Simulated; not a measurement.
# GaAlNH4Cl at 2 levels of theory: results, times and hardware

GaAlNH4Cl (SMILES [Cl][AlH-]1[NH2+][GaH]1) has 8 atoms, and is taken here as neutral and with spin multiplicity 1. A run at the CCSD(T)/def2-SVP level (102 basis functions) took 3.9 s, on 2 threads of an Intel Xeon 6975P-C (Granite Rapids).

Neighbour distances include: Ga–Al 2.55 Å, Ga–N 2.30 Å, Al–Cl 2.13 Å, Al–N 1.89 Å. Single points, computed with an electronic-structure code. Each one ran with 2 threads of an Intel Xeon 6975P-C (Granite Rapids).
- MP2 (def2-TZVPP, 219 functions; 20 frozen orbitals): 3.3 s; energy −2682.29485 hartree, correlation energy −0.70988 hartree
- CCSD(T) (def2-SVP, 102 functions; 20 frozen orbitals): 3.9 s; energy −2681.65559 hartree, correlation energy −0.62871 hartree

No cost ratio is given, since the runs differ in settings.

The CCSD(T)/def2-SVP run was launched with `dft run input.yaml --threads 2 --pin off --max-ram 4350MiB --events-out events.jsonl --progress --plain --runs-dir runs`.

Each time is the wall time of a single run on a host shared with other jobs, which makes it rough. The times of the program are those of a development build of December 2026. Unless noted, its times include a search for a lower state from other starts. The results hold for the settings shown, and need not be converged.
